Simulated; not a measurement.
What PBE and HSE06 cost for LaGa14N16

The system is a supercell of composition LaGa14N16 with a charge of −3 per cell. A run at the HSE06 level (31 atoms, 1×1×1 shifted k mesh) took 20 s, on one NVIDIA H100 GPU and 2 threads of an AMD EPYC 7R13 (Zen 3). Every run below took under a minute.

Cell: 31 atoms, edges of 6.437, 6.437 and 10.487 Å, angles of 90°, 90° and 120°, 12.14 Å³ per atom. Single points with forces, run with an electronic-structure code. Settings: no spin polarisation. Each run used one NVIDIA H100 GPU and 2 threads of an AMD EPYC 7R13 (Zen 3).

Method  Basis                         k mesh         Gap (eV)  Largest force (eV/Å)  Wall time
LDA     PAW (an earlier set), 420 eV  1×1×1 shifted  3.03      0.354                 9.6 s
PBE     PAW (an earlier set), 420 eV  2×2×2 shifted  2.26      0.393                 10 s
r²SCAN  PAW (an earlier set), 500 eV  1×1×1 shifted  3.55      0.337                 12 s
HSE06   PAW (an earlier set), 420 eV  1×1×1 shifted  4.46      0.323                 20 s

No ratio to PBE is drawn for r²SCAN or HSE06, since the runs differ in settings. The gap is 1.43 eV wider with HSE06 than with LDA. At one k point in this cell, the results of HSE06 may be off.

Each time is the wall time of a single run on a host shared with other jobs, which makes it rough. Other jobs may have used the GPU too. The program was a development build of December 2026, and later builds may differ in speed. Gaps lie between the cell's highest filled and lowest empty level on the k mesh. The 1×1×1 mesh is coarse, and a denser one would cost more. The results hold for the settings shown, and need not be converged.
